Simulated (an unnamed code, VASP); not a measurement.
# How long does HSE06 take for Ga2SbAs?

The system is a crystal of composition Ga2SbAs. A run at the HSE06-D3(BJ) level (4 atoms, 6×6×2 k mesh) needed 51 min in VASP, with 1 MPI rank on an Intel Xeon.

Cell: 4 atoms, space group P3m1, edges of 4.165, 4.165 and 6.870 Å, angles of 90°, 90° and 120°, 25.81 Å³ per atom. Single points with forces and stress, computed with VASP 6.6.1. Settings: no spin polarisation.

| Method | Basis | k mesh | Gap (eV) | Pressure (GPa) | Largest force (eV/Å) | Wall time | Hardware | Notes |
| --- | --- | --- | --- | --- | --- | --- | --- | --- |
| PBE | PAW (As, Ga_d, Sb), 500 eV | 12×12×4 | none | 2.3 | 0.051 | 1.9 min | 1 MPI rank, Intel Xeon | also fields on a grid |
| r²SCAN | PAW (As, Ga_d, Sb), 550 eV | 6×6×4 | none | 0.1 | 0.012 | 2.6 min | 1 MPI rank, Intel Xeon |  |
| HF | PAW (As, Ga_d, Sb), 400 eV | 6×6×2 | 7.28 | −14.1 | 2.124 | 2.2 h | 1 MPI rank, AMD EPYC (Zen 5) |  |
| HSE06-D3(BJ) | PAW (As, Ga_d, Sb), 400 eV | 6×6×2 | none | −2.9 | 0.046 | 51 min | 1 MPI rank, Intel Xeon |  |

No ratio to PBE is drawn for r²SCAN or HSE06-D3(BJ), since the runs differ in settings. The times of r²SCAN, HF and HSE06-D3(BJ) include a first step with PBE, which took 44 s, 19 s and 17 s.

The cell is the same as above. Single points with forces and stress, computed with the unnamed code. Settings: no spin polarisation.

| Method | Basis | k mesh | Gap (eV) | Pressure (GPa) | Largest force (eV/Å) |
| --- | --- | --- | --- | --- | --- |
| PBE | PAW, 420 eV | 6×6×4 | none | 2.2 | 0.063 |
| r²SCAN | PAW, 500 eV | 6×6×4 | none | 0.0 | 0.001 |
| HSE06 | PAW, 420 eV | 6×6×2 | none | 0.4 | 0.053 |

No ratio to PBE is drawn for r²SCAN or HSE06, since the runs differ in hardware or settings.

Starting cell: 8 atoms, space group P3m1, edges of 4.227, 4.227 and 13.885 Å, angles of 90°, 90° and 120°, 26.85 Å³ per atom. Relaxation of cell and atoms, run with the unnamed code. Further output: fields on a grid. Settings: plane waves to 500 eV with PAW; a 6×6×2 k mesh; no spin polarisation; r²SCAN. Result: relaxed volume 25.81 Å³/atom, no gap.

Each step of the HSE06-D3(BJ) run was launched with `mpirun -np 1 vasp_std > vasp.out`.

Times are wall-clock times, each measured once on a host shared with other jobs, which makes it rough. Gaps are read on the k mesh, which can miss the band edges. The 6×6×2 mesh is coarse, and a denser one would cost more. The results hold for the settings shown, and need not be converged.
